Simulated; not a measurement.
# CH3NaOSi: results and run times by method

CH3NaOSi has 7 atoms, and is taken here as neutral and with spin multiplicity 1. A run at the CCSD(T)/def2-TZVPP level (178 basis functions) took 58 s, on 2 threads of an Arm Neoverse V2. Every run below took under a minute.

Neighbour distances include: Na–Si 2.73 Å, Si–C 1.80 Å, Na–C 2.75 Å, C–O 1.37 Å. Single points, computed with an electronic-structure code. Settings: def2-TZVPP (178 functions). Each one ran with 2 threads of an Arm Neoverse V2.
- PBE-D4: 2.4 s; energy −566.53827 hartree
- r²SCAN-D4: 4.7 s; energy −566.80578 hartree
- B3LYP-D4: 3.2 s; energy −566.96798 hartree
- PBE0-D4: 2.7 s; energy −566.57428 hartree, HOMO–LUMO gap 3.32 eV
- ωB97M-V: 10 s; energy −566.84282 hartree
- CCSD(T) (8 frozen orbitals): 58 s; energy −566.00729 hartree, correlation energy −0.76180 hartree

With matching settings and hardware, r²SCAN-D4 took about 2.0 times as long as PBE-D4, ωB97M-V about 4.2 times and CCSD(T) about 25 times.

The CCSD(T) run was launched with `dft run in.yaml --threads 2 --pin off --events-out ev --progress --plain --max-ram 4352MiB`.

Each time is the wall time of a single run on a shared host, where other jobs can slow it. The times of the program are those of a development build of December 2026. Unless noted, its times include a search for a lower state from other starts. The results hold for the settings shown, and need not be converged.
